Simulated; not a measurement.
How long does HSE06 take for In31GaO47?

The system is a supercell of composition In31GaO47 with a charge of +2 per cell. A run at the HSE06 level (79 atoms, 1×1×1 k mesh) took 3.0 min, on 8 threads of an Intel Xeon Platinum 8175M (Skylake).

Cell: 79 atoms, edges of 10.289 Å, angles of 90°, 13.79 Å³ per atom. Single points with forces, computed with an electronic-structure code. Settings: no spin polarisation. Each run used 8 threads of an Intel Xeon Platinum 8175M (Skylake).

Method  Basis                         k mesh         Gap (eV)  Largest force (eV/Å)  Wall time
PBE     PAW (an earlier set), 420 eV  1×1×1 shifted  1.82      0.064                 20 s
r²SCAN  PAW (an earlier set), 500 eV  1×1×1          1.26      0.211                 21 s
HSE06   PAW (an earlier set), 420 eV  1×1×1          2.23      0.349                 3.0 min

No ratio to PBE is drawn for r²SCAN or HSE06, since the runs differ in settings.

The HSE06 run was launched with:
    dft run input.yaml --threads 8 --pin off --max-ram 19783MiB --backend cpu --events-out ev --progress --plain --runs-dir out

Times are wall-clock times, each measured once on a shared host, where other jobs can slow it. The times of the program are those of a development build of December 2026. Gaps lie between the cell's highest filled and lowest empty level on the k mesh. Results belong to these settings; their convergence is not shown here.
